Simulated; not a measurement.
# What PBE and PBE0 cost for C6HNO5W

C6HNO5W has 14 atoms, and is taken here with a charge of +1 and with spin multiplicity 2. A run at the PBE0-D4/def2-TZVP level (418 basis functions) took 73 s, on 6 threads of an Intel Xeon 6975P-C (Granite Rapids). Every run below took under five minutes.

Neighbour distances include: W–N 2.16 Å, W–C 2.02 to 2.07 Å, C–O 1.15 to 1.16 Å, C–N 1.16 Å. Single points, computed with an electronic-structure code. Settings: def2-TZVP (418 functions); unrestricted; no search from other starts; core potential. Each one ran with 6 threads of an Intel Xeon 6975P-C (Granite Rapids).

| Method | Energy (hartree) | Wall time | Notes |
| --- | --- | --- | --- |
| PBE-D4 | −726.68199 | 13 s | started from an earlier run |
| r²SCAN-D4 | −727.03421 | 26 s | started from an earlier run |
| PBE0-D4 | −726.58034 | 73 s |  |

No ratio to PBE-D4 is drawn for r²SCAN-D4 or PBE0-D4, because of different settings or a start from an earlier run.

The PBE0-D4 run was launched with `dft run in.yaml --threads 6 --pin off --events-out ev --progress --plain --max-ram 7833MiB`.

Each time is the wall time of a single run on a host shared with other jobs, which makes it rough. The program was a development build of December 2026, and later builds may differ in speed. Results belong to these settings; their convergence is not shown here.
